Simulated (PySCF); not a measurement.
# What KT2 and PBE0 cost for C7H8O2

C7H8O2 (SMILES C=CC1=CC1OC(C)=O) has 17 atoms, and is taken here as neutral and with spin multiplicity 1. An NMR calculation at the PBE0/pcSseg-1 level (193 basis functions) finished in 36 s in PySCF, on 1 thread of an Arm Neoverse V1. Every run below took under a minute.

Neighbour distances: C–O 1.20 to 1.43 Å, C–C 1.31 to 1.51 Å, C–H 1.06 to 1.09 Å. NMR calculations, run with PySCF 2.14.0 (with in-house routines). Settings: density fitting. Each run used 1 thread of an Arm Neoverse V1.

| Method | Basis | Mean C shielding (ppm) | Mean H shielding (ppm) | HOMO–LUMO gap (eV) | Wall time | Notes |
| --- | --- | --- | --- | --- | --- | --- |
| KT2 | pcSseg-1 (193 functions) | 81.2 | 27.00 | 3.87 | 45 s |  |
| HSE06 | MINI (53 functions) | 136.7 | 25.40 | 4.56 | 12 s | continuum solvent, chloroform; also field gradients and a triplet excitation |
| PBE0 | pcSseg-1 (193 functions) | 75.8 | 26.98 | 5.86 | 36 s | also field gradients |

No ratio to KT2/pcSseg-1 is drawn for HSE06/MINI or PBE0/pcSseg-1, since the runs differ in settings.

Times are wall-clock times, each measured once on a shared host, where other jobs can slow it. The results hold for the settings shown, and need not be converged.
